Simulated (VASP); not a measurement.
# Timings for CuSb: revPBE and r²SCAN

The system is a crystal of composition CuSb. A run at the r²SCAN level (2 atoms, 10×10×10 k mesh) took 77 s in VASP, with 1 MPI rank on an Intel Xeon 6975P-C (Granite Rapids). Every run below took under five minutes.

Cell: 2 atoms, space group F-43m, edges of 4.101 Å, angles of 60°, 24.39 Å³ per atom. Single points, computed with VASP 6.6.1. Settings: a 10×10×10 k mesh; no spin polarisation. Hardware for each run: 1 MPI rank on an Intel Xeon 6975P-C (Granite Rapids).

| Method | Basis | Gap (eV) | Pressure (GPa) | Wall time | Notes |
| --- | --- | --- | --- | --- | --- |
| revPBE | PAW (Cu, Sb), 600 eV | none | 3.6 | 28 s |  |
| r²SCAN | PAW (Cu, Sb), 660 eV | none | 0.0 | 77 s | also fields on a grid |

No ratio is drawn from the two times, since the runs differ in settings. The time of r²SCAN includes a first step with PBE, which took 20 s.

Each step of the r²SCAN run was launched with `mpirun -np 1 vasp_std > vasp.out`.

Times are wall-clock times, each measured once on a host shared with other jobs, which makes it rough. Results belong to these settings; their convergence is not shown here.
